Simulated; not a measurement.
Timings for CBCl2F: PBE, CCSD(T) and more

CBCl2F (SMILES FB=C(Cl)Cl) has 5 atoms, and is taken here as neutral and with spin multiplicity 1. A run at the CCSD(T)/def2-TZVPP level (177 basis functions) took 16 s, on 2 threads of an Intel Xeon 6975P-C (Granite Rapids). Every run below took under a minute.

Neighbour distances: C–Cl 1.72 Å, B–F 1.28 Å, B–C 1.39 Å. The geometry need not be a minimum. Single points, computed with an electronic-structure code. Settings: def2-TZVPP (177 functions). Each run used 2 threads of an Intel Xeon 6975P-C (Granite Rapids).

Method     Energy (hartree)  Correlation energy (hartree)  HOMO–LUMO gap (eV)  Wall time  Notes
PBE-D4     −1082.71890       –                             –                   1.1 s
r²SCAN-D4  −1083.12474       –                             –                   2.0 s
B3LYP-D4   −1083.30458       –                             –                   1.4 s
PBE0-D4    −1082.79125       –                             4.46                1.6 s
ωB97M-V    −1083.17893       –                             –                   3.6 s
CCSD(T)    −1081.98276       −0.93507                      –                   16 s       13 frozen orbitals

At the same numerical settings on the same kind of machine, r²SCAN-D4 took about 1.9 times as long as PBE-D4, ωB97M-V about 3.4 times and CCSD(T) about 15 times.

The CCSD(T) run was launched with:
    dft run in.yaml --threads 2 --pin off --events-out ev --progress --plain --max-ram 4352MiB

Each time is the wall time of a single run on a shared host, where other jobs can slow it. The program was a development build of December 2026, and later builds may differ in speed. Unless noted, its times include a search for a lower state from other starts. The results hold for the settings shown, and need not be converged.
